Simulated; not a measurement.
# How long does r²SCAN take for Zn3SnO?

The system is a crystal of composition Zn3SnO. A run at the r²SCAN level (5 atoms, 6×10×6 k mesh) finished in 1.7 min, on 1 thread of an Arm Neoverse V2. Every run below took under five minutes.

Cell: 5 atoms, space group Pm, edges of 4.888, 3.202 and 5.605 Å, angles of 90°, 93.3° and 90°, 17.52 Å³ per atom. Single points with forces and stress, computed with an electronic-structure code. Settings: a 6×10×6 k mesh; no spin polarisation. Each run used 1 thread of an Arm Neoverse V2.
- PBE (plane waves to 420 eV with PAW; also bands on a path, DOS, Bader charges, populations and fields on a grid): 3.5 min; no gap, pressure 0.0 GPa, largest force 0.002 eV/Å
- r²SCAN (plane waves to 500 eV with PAW): 1.7 min; no gap, pressure −3.4 GPa, largest force 0.185 eV/Å

No ratio is drawn from the two times, since the runs differ in settings.

The r²SCAN run was launched with `dft run input.yaml --threads 1 --pin off --max-ram 2560MiB --backend cpu --events-out ev --progress --plain --runs-dir out`.

Each time is the wall time of a single run on a shared host, where other jobs can slow it. The program was a development build of December 2026, and later builds may differ in speed. The results hold for the settings shown, and need not be converged.
